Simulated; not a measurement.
# CHCaClMg at 2 levels of theory: results, times and hardware

CHCaClMg has 5 atoms, and is taken here as neutral and with spin multiplicity 1. A run at the r²SCAN-D4/def2-SVP level (79 basis functions) took 3.3 s, on 2 threads of an Intel Xeon at 2.5 GHz (Skylake/Cascade Lake). Every run below took under ten seconds.

Neighbour distances include: Ca–Cl 2.93 Å, Ca–Mg 2.92 Å, Mg–Cl 2.70 Å, Ca–C 2.32 Å. Single points, run with an electronic-structure code. Hardware for each run: 2 threads of an Intel Xeon at 2.5 GHz (Skylake/Cascade Lake).
- r²SCAN-D4 (def2-SVP, 79 functions; no search from other starts): 3.3 s; energy −1376.05918 hartree
- HF (STO-3G, 37 functions): 0.55 s; energy −1359.49378 hartree

No ratio is drawn from the two times, since the runs differ in settings.

The r²SCAN-D4/def2-SVP run was launched with `dft run input.yaml --threads 2 --pin off --max-ram 4350MiB --events-out events.jsonl --progress --plain --runs-dir runs`.

Times are wall-clock times, each measured once on a host shared with other jobs, which makes it rough. The times of the program are those of a development build of December 2026. Unless noted, its times include a search for a lower state from other starts. The results hold for the settings shown, and need not be converged.
